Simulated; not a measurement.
# How long does r²SCAN take for GaAlSiH2O?

GaAlSiH2O has 6 atoms, and is taken here with a charge of +1 and with spin multiplicity 2. A run at the r²SCAN-D4/def2-SVP level (92 basis functions) finished in 4.2 s, on 2 threads of an Arm Neoverse V2.

Neighbour distances include: Ga–O 2.10 Å, Al–Si 2.50 Å, Si–O 1.66 Å, Al–O 1.85 Å. Single points, computed with an electronic-structure code. Settings: unrestricted. Each one ran with 2 threads of an Arm Neoverse V2.
- r²SCAN-D4 (def2-SVP, 92 functions; no search from other starts): 4.2 s; energy −2532.39445 hartree
- HF (STO-3G, 43 functions): 6.6 s; energy −2500.46241 hartree

No ratio is drawn from the two times, since the runs differ in settings. ⟨S²⟩ of the unrestricted determinant reaches 1.76, against 0.75 for a pure spin state.

The r²SCAN-D4/def2-SVP run was launched with `dft run input.yaml --threads 2 --pin off --max-ram 4350MiB --events-out events.jsonl --progress --plain --runs-dir runs`.

Each time is the wall time of a single run on a host shared with other jobs, which makes it rough. The program was a development build of December 2026, and later builds may differ in speed. Unless noted, its times include a search for a lower state from other starts. The results hold for the settings shown, and need not be converged.
